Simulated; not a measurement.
# How long does CCSD(T) take for MnO2?

MnO2 has 3 atoms, and is taken here with a charge of +1 and with spin multiplicity 5, which need not be its ground state. A run at the CCSD(T)/def2-TZVPP level (126 basis functions) took 9.0 s, on 4 threads of an Intel Xeon at 2.6 GHz, building on an earlier run.

Neighbour distances: Mn–O 1.94 Å, O–O 1.31 Å. Single points, run with an electronic-structure code. Settings: unrestricted; no search from other starts; started from an earlier run. Each one ran with 4 threads of an Intel Xeon at 2.6 GHz.

| Method | Basis | Energy (hartree) | Correlation energy (hartree) | Wall time | Notes |
| --- | --- | --- | --- | --- | --- |
| BLYP-D4 | def2-TZVP (107 functions) | −1301.17471 | – | 2.7 s |  |
| PBE-D4 | def2-TZVP (107 functions) | −1300.74595 | – | 1.7 s |  |
| r²SCAN-D4 | def2-TZVP (107 functions) | −1301.03869 | – | 1.8 s |  |
| HF | def2-TZVP (107 functions) | −1299.26813 | – | 0.95 s |  |
| BHLYP-D4 | def2-TZVP (107 functions) | −1301.02297 | – | 2.3 s |  |
| HSE06-D4 | def2-TZVP (107 functions) | −1300.74163 | – | 2.2 s |  |
| r²SCANh-D4 | def2-TZVP (107 functions) | −1301.01505 | – | 3.3 s |  |
| MP2 | def2-TZVP (107 functions) | −1300.05416 | −0.78602 | 0.80 s | 7 frozen orbitals |
| RPA@PBE | def2-TZVP (107 functions) | −1300.40216 | −1.25614 | 1.6 s | 7 frozen orbitals |
| CCSD(T) | def2-TZVPP (126 functions) | −1300.19060 | −0.91920 | 9.0 s | 7 frozen orbitals |

No ratio to PBE-D4/def2-TZVP is drawn for the higher levels, because of different settings or a start from an earlier run. ⟨S²⟩ of the unrestricted determinant reaches 7.03, against 6.00 for a pure spin state.

The CCSD(T)/def2-TZVPP run was launched with `dft run in.yaml --threads 4 --pin off --events-out ev --progress --plain --max-ram 3916MiB`.

Times are wall-clock times, each measured once on a host shared with other jobs, which makes it rough. The program was a development build of December 2026, and later builds may differ in speed. Results belong to these settings; their convergence is not shown here.
